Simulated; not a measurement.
# The cost of calculations on CFOS2

CFOS2 (SMILES [O]C1(F)SS1) has 5 atoms, and is taken here as neutral and with spin multiplicity 2. A run at the r²SCAN-D4/def2-SVP level (78 basis functions) took 9.3 s, on 1 thread of an AMD EPYC (Zen 3). Every run below took under ten seconds.

Neighbour distances: S–S 2.00 Å, C–S 1.98 Å, C–F 1.34 Å, C–O 1.18 Å. Single points, computed with an electronic-structure code. Settings: unrestricted. Hardware for each run: 1 thread of an AMD EPYC (Zen 3).
- r²SCAN-D4 (def2-SVP, 78 functions; no search from other starts): 9.3 s; energy −1008.93110 hartree
- HF (STO-3G, 33 functions): 4.2 s; energy −995.53907 hartree

No ratio is drawn from the two times, since the runs differ in settings. ⟨S²⟩ of the unrestricted determinant reaches 0.96, against 0.75 for a pure spin state. A busy host probably lengthened the run of HF/STO-3G.

The r²SCAN-D4/def2-SVP run was launched with `dft run input.yaml --threads 1 --pin off --max-ram 2610MiB --events-out events.jsonl --progress --plain --runs-dir runs`.

Each time is the wall time of a single run on a shared host, where other jobs can slow it. The program was a development build of December 2026, and later builds may differ in speed. Unless noted, its times include a search for a lower state from other starts. Results belong to these settings; their convergence is not shown here.
